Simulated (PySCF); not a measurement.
# What X3LYP and PBE0 cost for C5H7BrO

C5H7BrO has 14 atoms, and is taken here as neutral and with spin multiplicity 1. A TDDFT calculation at the PBE0/def2-SVPD level (220 basis functions) finished in 73 s in PySCF, on 1 thread of an Arm Neoverse N1. Every run below took under five minutes.

Neighbour distances include: C–Br 1.92 Å, C–O 1.37 Å, C–C 1.53 to 1.83 Å, O–H 0.96 Å. TDDFT calculations with polarisability and fields on a grid, computed with PySCF 2.14.0 (with in-house routines). Settings: density fitting. Each one ran with 1 thread of an Arm Neoverse N1.
- PBE0 (def2-SVPD, 220 functions; 6 singlets and 2 triplets): 73 s; lowest singlet excitation 6.09 eV, HOMO–LUMO gap 7.49 eV
- X3LYP (pcSseg-1, 178 functions; 6 singlets and 5 triplets): 61 s; lowest singlet excitation 6.12 eV, HOMO–LUMO gap 7.35 eV

No cost ratio is given, since the runs differ in settings.

Times are wall-clock times, each measured once on a host shared with other jobs, which makes it rough. The results hold for the settings shown, and need not be converged.
